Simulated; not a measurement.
# In31P32 at 2 levels of theory: results, times and hardware

The system is a supercell of composition In31P32 with a charge of −1 per cell. A run at the HSE06 level (63 atoms, 1×1×1 shifted k mesh) needed 81 s, on one NVIDIA H100 GPU and 4 threads of an AMD EPYC 7R13 (Zen 3). Every run below took under five minutes.

Cell: 63 atoms, edges of 11.756 Å, angles of 90°, 25.79 Å³ per atom. Single point with forces, populations and analysis of states, run with an electronic-structure code. Settings: plane waves to 420 eV with PAW; a 1×1×1 shifted k mesh; no spin polarisation; symmetry off. HSE06 took 81 s on one NVIDIA H100 GPU and 4 threads of an AMD EPYC 7R13 (Zen 3). Result: largest force 0.259 eV/Å.

At one k point in this cell, the results of HSE06 may be off.

Starting cell: 63 atoms, edges of 11.756 Å, angles of 90°, 25.79 Å³ per atom. Its atoms' positions may differ from those above. Relaxation of the atoms, computed with an electronic-structure code. Further output: populations. Settings: plane waves to 420 eV with PAW; a 1×1×1 shifted k mesh; no spin polarisation; symmetry off. PBEsol took 20 s on one NVIDIA H100 GPU and 4 threads of an AMD EPYC 7R13 (Zen 3). Result: no gap.

The HSE06 run was launched with `dft run in.yaml --threads 4 --pin off --max-ram 61750MiB --runs-dir r --events-out ev --progress --plain --backend cuda --devices 0, --max-vram 37GiB`.

Times are wall-clock times, each measured once on a shared host, where other jobs can slow it. Other jobs may have used the GPU too. The program was a development build of December 2026, and later builds may differ in speed. The 1×1×1 mesh is coarse, and a denser one would cost more. The results hold for the settings shown, and need not be converged.
